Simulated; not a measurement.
The cost of calculations on CH6FNSSi

CH6FNSSi (SMILES C[Si](N)(F)S) has 11 atoms, and is taken here as neutral and with spin multiplicity 1. A run at the CCSD(T)/def2-TZVPP level (261 basis functions) needed 45 s, on 4 threads of an AMD EPYC 9R45 (Zen 5). Every run below took under a minute.

Neighbour distances include: Si–S 2.13 Å, Si–F 1.60 Å, Si–N 1.70 Å, Si–C 1.85 Å. Single points, run with an electronic-structure code. Hardware for each run: 4 threads of an AMD EPYC 9R45 (Zen 5).

Method     Basis                       Energy (hartree)  Correlation energy (hartree)  HOMO–LUMO gap (eV)  Dipole (D)  Wall time  Notes
LDA        def2-TZVPP (261 functions)  −880.25804        –                             5.80                –           0.60 s
BLYP-D4    def2-TZVPP (261 functions)  −884.22207        –                             5.71                –           0.85 s
B97M-V     def2-TZVPP (261 functions)  −884.04713        –                             6.42                –           2.9 s
r²SCAN-D4  def2-TZVPP (261 functions)  −884.11910        –                             6.56                2.90        1.8 s      also forces
HSE06-D4   def2-TZVPP (261 functions)  −883.77800        –                             7.22                –           1.4 s
LC-ωPBE    def2-TZVPP (261 functions)  −883.95156        –                             12.89               –           1.1 s
PBE0-D4    def2-TZVPP (261 functions)  −883.80199        –                             8.00                –           1.2 s
PBE-QIDH   def2-TZVPP (261 functions)  −883.60457        –                             –                   –           2.0 s      13 frozen orbitals
MP2        def2-QZVPP (491 functions)  −883.03087        −1.01539                      –                   –           7.5 s      13 frozen orbitals
RPA@PBE    def2-TZVPP (261 functions)  −883.44567        −1.52039                      –                   –           1.9 s      13 frozen orbitals
CCSD(T)    def2-TZVPP (261 functions)  −883.00419        −1.01888                      –                   –           45 s       13 frozen orbitals

With matching settings and hardware, PBE-QIDH/def2-TZVPP took about 0.70 times as long as B97M-V/def2-TZVPP, RPA@PBE/def2-TZVPP about 0.65 times and CCSD(T)/def2-TZVPP about 16 times. A ratio under one can come from fewer iterations or a quieter host. No ratio to B97M-V/def2-TZVPP is drawn for MP2/def2-QZVPP, since the runs differ in settings.

The CCSD(T)/def2-TZVPP run was launched with:
    dft run in.yaml --threads 4 --pin off --events-out ev --progress --plain --max-ram 10444MiB

Times are wall-clock times, each measured once on a shared host, where other jobs can slow it. The times of the program are those of a development build of December 2026. Unless noted, its times include a search for a lower state from other starts. The results hold for the settings shown, and need not be converged.
